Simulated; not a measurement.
# Zn3 at 10 levels of theory: results, times and hardware

Zn3 has 3 atoms, and is taken here as neutral and with spin multiplicity 1. A run at the CCSD(T)/def2-TZVPP level (192 basis functions) took 12 s, on 4 threads of an AMD EPYC 9B45 (Zen 5), building on an earlier run. Every run below took under a minute.

Neighbour distances: Zn–Zn 2.95 Å. Single points, run with an electronic-structure code. Settings: no search from other starts; started from an earlier run. Each one ran with 4 threads of an AMD EPYC 9B45 (Zen 5).

| Method | Basis | Energy (hartree) | Correlation energy (hartree) | HOMO–LUMO gap (eV) | Wall time | Notes |
| --- | --- | --- | --- | --- | --- | --- |
| LDA | def2-TZVP (144 functions) | −5329.52282 | – | 3.00 | 0.50 s |  |
| PBE | def2-TZVP (144 functions) | −5337.40261 | – | 2.94 | 0.45 s |  |
| r²SCAN | def2-TZVP (144 functions) | −5338.13683 | – | 3.22 | 1.1 s | also forces |
| HF | def2-TZVP (144 functions) | −5333.39965 | – | 7.35 | 0.85 s |  |
| BHLYP | def2-TZVP (144 functions) | −5338.06705 | – | 5.34 | 1.1 s |  |
| PBE0 | def2-TZVP (144 functions) | −5337.44292 | – | 4.14 | 0.85 s |  |
| ωB97M-V | def2-TZVP (144 functions) | −5337.89656 | – | 7.48 | 3.0 s |  |
| MP2 | def2-TZVP (144 functions) | −5334.63824 | −1.23859 | – | 1.2 s | 27 frozen orbitals |
| RPA@PBE | def2-TZVP (144 functions) | −5334.85682 | −1.55628 | – | 1.1 s | 27 frozen orbitals |
| CCSD(T) | def2-TZVPP (192 functions) | −5334.81005 | −1.41038 | – | 12 s | 27 frozen orbitals |

No ratio to PBE/def2-TZVP is drawn for the higher levels, because of different settings or a start from an earlier run.

The CCSD(T)/def2-TZVPP run was launched with `dft run in.yaml --threads 4 --pin off --events-out ev --progress --plain --max-ram 3916MiB`.

Times are wall-clock times, each measured once on a shared host, where other jobs can slow it. The times of the program are those of a development build of December 2026. Results belong to these settings; their convergence is not shown here.
